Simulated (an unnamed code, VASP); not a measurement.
Cd9Se9: results and run times by method

The system is a supercell of composition Cd9Se9. A run at the HSE06 level (18 atoms, 6×6×1 k mesh) took 5.4 min in the unnamed code, on 4 threads of an Intel Xeon Platinum 8375C (Ice Lake).

Cell: 18 atoms, edges of 4.382, 4.382 and 32.197 Å, angles of 90°, 90° and 120°, 29.74 Å³ per atom. Single points with fields on a grid, run with the unnamed code. Settings: plane waves to 420 eV with PAW (an earlier set); no spin polarisation. Each one ran with 4 threads of an Intel Xeon Platinum 8375C (Ice Lake).

Method      k mesh  Gap (eV)  Wall time  Notes
PBE-D3(BJ)  9×9×1   0.49      37 s       also forces
HSE06       6×6×1   1.41      5.4 min

No ratio is drawn from the two times, since the runs differ in settings.

Another structure of this composition: 18 atoms, edges of 4.314, 4.314 and 31.705 Å, angles of 90°, 90° and 120°, 28.39 Å³ per atom. Single point with forces and stress, computed with VASP 6.6.1. Settings: plane waves to 440 eV with PAW (Cd, Se); a 9×9×1 k mesh; no spin polarisation. r²SCAN+rVV10 result: gap 1.01 eV, pressure 0.2 GPa.

The HSE06 run was launched with:
    dft run input.yaml --threads 4 --pin off --max-ram 10240MiB --backend cpu --events-out ev --progress --plain --runs-dir out

Times are wall-clock times, each measured once on a shared host, where other jobs can slow it. The unnamed code was a development build of December 2026, and later builds may differ in speed. Gaps lie between the cell's highest filled and lowest empty level on the k mesh. Results belong to these settings; their convergence is not shown here.
